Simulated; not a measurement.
ZnSiNH3O at 3 levels of theory: results, times and hardware

ZnSiNH3O (SMILES N[SiH]1[O][Zn]1) has 7 atoms, and is taken here as neutral and with spin multiplicity 1. A geometry optimisation at the PBE0-D4/def2-SVP level (92 basis functions) finished in 79 s, on 2 threads of an Arm Neoverse V2. Every run below took under five minutes.

Neighbour distances at the start include: Zn–Si 2.66 Å, Zn–O 0.94 Å, Si–O 1.72 Å, Si–N 1.72 Å. Geometry optimisations, computed with an electronic-structure code. Settings: def2-SVP (92 functions).

Method   Energy (hartree)  Dipole (D)  Wall time  Hardware
BLYP     −2200.30001       6.42        51 s       1 thread, AMD EPYC 7R43 (Zen 3)
PBE-D4   −2199.68512       6.15        13 s       4 threads, Intel Xeon Platinum 8559C (Emerald Rapids)
PBE0-D4  −2199.73452       6.45        79 s       2 threads, Arm Neoverse V2

No ratio to PBE-D4 is drawn for PBE0-D4, since the runs differ in hardware and settings.

The PBE0-D4 run was launched with:
    dft run input.yaml --threads 2 --pin off --max-ram 3072MiB --backend cpu --events-out ev --progress --plain --runs-dir out

Times are wall-clock times, each measured once on a shared host, where other jobs can slow it. The times of the program are those of a development build of December 2026. Unless noted, its times include a search for a lower state from other starts. Results belong to these settings; their convergence is not shown here.
